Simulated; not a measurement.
# C4H7NOSi: results and run times by method

C4H7NOSi (SMILES NC1=C[SiH2]C(O)=C1) has 14 atoms, and is taken here as neutral and with spin multiplicity 1. A run at the r²SCAN-D4/def2-SVP level (137 basis functions) needed 2.7 s, on 2 threads of an Intel Xeon at 2.7 GHz. Every run below took under ten seconds.

Neighbour distances include: Si–C 1.85 to 1.91 Å, C–O 1.36 Å, C–N 1.37 Å, C–C 1.34 to 1.46 Å. Single points, computed with an electronic-structure code. Each one ran with 2 threads of an Intel Xeon at 2.7 GHz.
- r²SCAN-D4 (def2-SVP, 137 functions; no search from other starts): 2.7 s; energy −575.58324 hartree, HOMO–LUMO gap 3.18 eV
- HF (STO-3G, 46 functions): 0.52 s; energy −566.81509 hartree

No cost ratio is given, since the runs differ in settings.

The r²SCAN-D4/def2-SVP run was launched with `dft run input.yaml --threads 2 --pin off --max-ram 5220MiB --events-out events.jsonl --progress --plain --runs-dir runs`.

Times are wall-clock times, each measured once on a host shared with other jobs, which makes it rough. The times of the program are those of a development build of December 2026. Unless noted, its times include a search for a lower state from other starts. Results belong to these settings; their convergence is not shown here.
